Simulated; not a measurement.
Mg2Cr3MnS8 at 2 levels of theory: results, times and hardware

The system is a crystal of composition Mg2Cr3MnS8. A run at the r²SCAN level (14 atoms, 6×6×6 k mesh) finished in 22 min, on 1 thread of an Arm Neoverse N1.

Cell: 14 atoms, space group R-3m, edges of 7.235 Å, angles of 60.2°, 19.20 Å³ per atom. Single points with forces, stress, populations and field gradients, run with an electronic-structure code. Settings: a 6×6×6 k mesh; spin-polarised. Hardware for each run: 1 thread of an Arm Neoverse N1.

Method  Basis        Gap (eV)  Pressure (GPa)  Largest force (eV/Å)  Net moment (μB)  Wall time
PBE     PAW, 420 eV  none      −0.5            0.053                 13.00            10 min
r²SCAN  PAW, 500 eV  none      −0.7            0.253                 13.00            22 min

No cost ratio is given, since the runs differ in settings.

The r²SCAN run was launched with:
    dft run input.yaml --threads 1 --pin off --max-ram 3072MiB --backend cpu --events-out ev --progress --plain --runs-dir out

Times are wall-clock times, each measured once on a host shared with other jobs, which makes it rough. The times of the program are those of a development build of December 2026. With spin, its times can include a search for a lower state. The results hold for the settings shown, and need not be converged.
